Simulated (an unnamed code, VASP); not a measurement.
# AlC18: results and run times by method

The system is a slab of composition AlC18. A relaxation of the atoms at the r²SCAN-D3(BJ) level (19 atoms, 2×2×1 k mesh) took 12 min in the unnamed code, on 4 threads of an Arm Neoverse V1.

Starting cell: 19 atoms, edges of 7.398, 7.398 and 13.000 Å, angles of 90°, 90° and 120°. Relaxation of the atoms, computed with the unnamed code. Settings: plane waves to 500 eV with PAW; a 2×2×1 k mesh; spin-polarised. r²SCAN-D3(BJ) took 12 min on 4 threads of an Arm Neoverse V1. Result: no gap.

Another structure of this composition, at the start: 19 atoms, edges of 7.398, 7.398 and 11.000 Å, angles of 90°, 90° and 120°. Relaxation of the atoms, run with VASP 6.6.1. Further output: populations. Settings: plane waves to 520 eV with PAW (Al, C); a 2×2×1 k mesh; spin-polarised; PBE. Result: no gap.

The r²SCAN-D3(BJ) run was launched with `dft run input.yaml --threads 4 --pin off --max-ram 10240MiB --backend cpu --events-out ev --progress --plain --runs-dir out`.

Times are wall-clock times, each measured once on a shared host, where other jobs can slow it. The times of the unnamed code are those of a development build of December 2026. The 2×2×1 mesh is coarse, and a denser one would cost more. Some runs may not have reached the lowest state. The results hold for the settings shown, and need not be converged.
